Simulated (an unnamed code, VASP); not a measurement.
# The cost of calculations on CsPtAs

The system is a crystal of composition CsPtAs. A relaxation of cell and atoms at the r²SCAN+rVV10 level (6 atoms, 6×6×2 k mesh) finished in 38 min in VASP, with 1 MPI rank on an Intel Xeon.

Starting cell: 6 atoms, space group P6_3mc, edges of 4.108, 4.108 and 12.343 Å, angles of 90°, 90° and 120°, 30.07 Å³ per atom. Relaxation of cell and atoms, run with VASP 6.6.1. Settings: plane waves to 550 eV with PAW (As, Cs_sv, Pt); a 6×6×2 k mesh; no spin polarisation. r²SCAN+rVV10 took 38 min with 1 MPI rank on an Intel Xeon. Result: relaxed volume 30.49 Å³/atom, no gap.

The time of r²SCAN+rVV10 includes a first relaxation with PBE, which took 6.0 min.

Starting cell: 6 atoms, space group P1, edges of 4.065, 4.105 and 12.323 Å, angles of 89°, 91.7° and 120.1°, 29.65 Å³ per atom. Relaxation of cell and atoms, computed with the unnamed code. Settings: plane waves to 420 eV with PAW; a 6×6×2 k mesh; no spin polarisation; PBEsol. Result: relaxed volume 30.08 Å³/atom, no gap.

Each step of the r²SCAN+rVV10 run was launched with `mpirun -np 1 vasp_std > vasp.out`.

Each time is the wall time of a single run on a shared host, where other jobs can slow it. The unnamed code was a development build of December 2026. Results belong to these settings; their convergence is not shown here.
